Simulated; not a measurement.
Timings for SiNH5SO: BLYP, CCSD(T) and more

SiNH5SO (SMILES N[SiH](O)S) has 9 atoms, and is taken here as neutral and with spin multiplicity 1. A run at the CCSD(T)/def2-TZVPP level (216 basis functions) took 1.9 min, on 2 threads of an Arm Neoverse V1. Every run below took under five minutes.

Neighbour distances include: Si–S 2.14 Å, Si–O 1.64 Å, Si–N 1.70 Å, S–H 1.34 Å. Single points, run with an electronic-structure code. Each one ran with 2 threads of an Arm Neoverse V1.

Method      Basis                       Energy (hartree)  Correlation energy (hartree)  HOMO–LUMO gap (eV)  Dipole (D)  Wall time  Notes
BLYP-D4     def2-TZVPP (216 functions)  −820.84340        –                             5.55                –           3.2 s
revPBE-D4   def2-TZVPP (216 functions)  −820.70937        –                             5.71                –           2.9 s
B97M-V      def2-TZVPP (216 functions)  −820.66301        –                             6.29                –           13 s
r²SCAN-D4   def2-TZVPP (216 functions)  −820.75258        –                             6.41                1.11        7.0 s      also forces
HSE06-D4    def2-TZVPP (216 functions)  −820.44945        –                             7.08                –           4.4 s
PBE0-D4     def2-TZVPP (216 functions)  −820.47013        –                             7.86                –           4.2 s
r²SCAN0-D4  def2-TZVPP (216 functions)  −820.72714        –                             8.35                –           7.5 s
PBE-QIDH    def2-TZVPP (216 functions)  −820.28094        –                             –                   –           7.5 s      12 frozen orbitals
MP2         def2-QZVPP (404 functions)  −819.74108        −0.81737                      –                   –           24 s       12 frozen orbitals
RPA@PBE     def2-TZVPP (216 functions)  −820.07681        −1.23146                      –                   –           7.0 s      12 frozen orbitals
CCSD(T)     def2-TZVPP (216 functions)  −819.71986        −0.82359                      –                   –           1.9 min    12 frozen orbitals

At the same numerical settings on the same kind of machine, PBE-QIDH/def2-TZVPP took about 2.4 times as long as BLYP-D4/def2-TZVPP, RPA@PBE/def2-TZVPP about 2.2 times and CCSD(T)/def2-TZVPP about 36 times. No ratio to BLYP-D4/def2-TZVPP is drawn for r²SCAN-D4/def2-TZVPP or MP2/def2-QZVPP, since the runs differ in settings.

The CCSD(T)/def2-TZVPP run was launched with:
    dft run in.yaml --threads 2 --pin off --events-out ev --progress --plain --max-ram 4352MiB

Times are wall-clock times, each measured once on a host shared with other jobs, which makes it rough. The program was a development build of December 2026, and later builds may differ in speed. Unless noted, its times include a search for a lower state from other starts. Results belong to these settings; their convergence is not shown here.
